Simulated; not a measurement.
# The cost of calculations on CHBCl

CHBCl has 4 atoms, and is taken here with a charge of +1 and with spin multiplicity 1. A run at the CCSD(T)/def2-TZVPP level (118 basis functions) needed 2.8 s, on 2 threads of an Arm Neoverse V1. Every run below took under ten seconds.

Neighbour distances: C–Cl 1.82 Å, B–Cl 1.80 Å, B–C 1.57 Å, B–H 1.18 Å. Single points, computed with an electronic-structure code. Settings: def2-TZVPP (118 functions). Each run used 2 threads of an Arm Neoverse V1.
- PBE-D4: 1.6 s; energy −523.00462 hartree
- r²SCAN-D4: 3.4 s; energy −523.20595 hartree
- B3LYP-D4: 1.1 s; energy −523.30086 hartree
- PBE0-D4: 0.95 s; energy −523.04313 hartree, HOMO–LUMO gap 3.49 eV
- ωB97M-V: 3.3 s; energy −523.23622 hartree
- CCSD(T) (7 frozen orbitals): 2.8 s; energy −522.64162 hartree, correlation energy −0.45102 hartree

On like hardware and at like settings, r²SCAN-D4 took about 2.2 times as long as PBE-D4, ωB97M-V about 2.1 times and CCSD(T) about 1.8 times. No ratio to PBE-D4 is drawn for PBE0-D4, because of a very short run.

The CCSD(T) run was launched with `dft run in.yaml --threads 2 --pin off --events-out ev --progress --plain --max-ram 4352MiB`.

Times are wall-clock times, each measured once on a shared host, where other jobs can slow it. The program was a development build of December 2026, and later builds may differ in speed. Unless noted, its times include a search for a lower state from other starts. Results belong to these settings; their convergence is not shown here.
